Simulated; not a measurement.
# What r²SCAN and CCSD(T) cost for C3H7GeN3

C3H7GeN3 (SMILES Nc1cn[nH][c]1[GeH3]) has 14 atoms, and is taken here as neutral and with spin multiplicity 1. A run at the CCSD(T)/def2-SVP level (151 basis functions) finished in 2.3 min, on 2 threads of an Intel Xeon at 2.5 GHz (Skylake/Cascade Lake). Every run below took under five minutes.

Neighbour distances include: Ge–C 1.93 Å, N–N 1.33 Å, C–N 1.33 to 1.40 Å, C–C 1.40 to 1.42 Å. Single points, computed with an electronic-structure code. Hardware for each run: 2 threads of an Intel Xeon at 2.5 GHz (Skylake/Cascade Lake).

| Method | Basis | Energy (hartree) | Correlation energy (hartree) | Wall time | Notes |
| --- | --- | --- | --- | --- | --- |
| MP2 | def2-TZVPP (332 functions) | −2357.81236 | −1.36048 | 54 s | 15 frozen orbitals |
| CCSD(T) | def2-SVP (151 functions) | −2357.07728 | −1.20695 | 2.3 min | 15 frozen orbitals |

No ratio is drawn from the two times, since the runs differ in settings.

Another geometry was used too. Neighbour distances include: Ge–C 1.92 Å, N–N 1.32 Å, C–N 1.32 to 1.39 Å, C–C 1.39 to 1.41 Å. Single point, computed with an electronic-structure code. Settings: def2-SVP (151 functions); no search from other starts. r²SCAN-D4 took 5.4 s on 2 threads of an Intel Xeon at 2.5 GHz (Skylake/Cascade Lake). Result: energy −2359.12632 hartree, HOMO–LUMO gap 4.46 eV.

The CCSD(T)/def2-SVP run was launched with `dft run input.yaml --threads 2 --pin off --max-ram 5220MiB --events-out events.jsonl --progress --plain --runs-dir runs`.

Times are wall-clock times, each measured once on a host shared with other jobs, which makes it rough. The program was a development build of December 2026, and later builds may differ in speed. Unless noted, its times include a search for a lower state from other starts. Results belong to these settings; their convergence is not shown here.
